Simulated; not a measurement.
# La3Ta2 at 2 levels of theory: results, times and hardware

The system is a crystal of composition La3Ta2. A run at the r²SCAN level (10 atoms, 4×4×8 k mesh) finished in 2.1 min, on 1 thread of an Intel Xeon Platinum 8259CL (Cascade Lake). Every run below took under ten minutes.

Cell: 10 atoms, space group P4/mbm, edges of 8.331, 8.331 and 4.240 Å, angles of 90°, 29.43 Å³ per atom. Single points with forces and stress, computed with an electronic-structure code. Settings: a 4×4×8 k mesh; no spin polarisation. Each one ran with 1 thread of an Intel Xeon Platinum 8259CL (Cascade Lake).

| Method | Basis | Gap (eV) | Pressure (GPa) | Largest force (eV/Å) | Wall time | Notes |
| --- | --- | --- | --- | --- | --- | --- |
| PBE | PAW, 420 eV | none | 0.0 | 0.001 | 5.4 min | also bands on a path, DOS, Bader charges, populations and fields on a grid |
| r²SCAN | PAW, 500 eV | none | −0.3 | 0.198 | 2.1 min |  |

No ratio is drawn from the two times, since the runs differ in settings.

The r²SCAN run was launched with `dft run input.yaml --threads 1 --pin off --max-ram 2560MiB --backend cpu --events-out ev --progress --plain --runs-dir out`.

Each time is the wall time of a single run on a shared host, where other jobs can slow it. The program was a development build of December 2026, and later builds may differ in speed. Results belong to these settings; their convergence is not shown here.
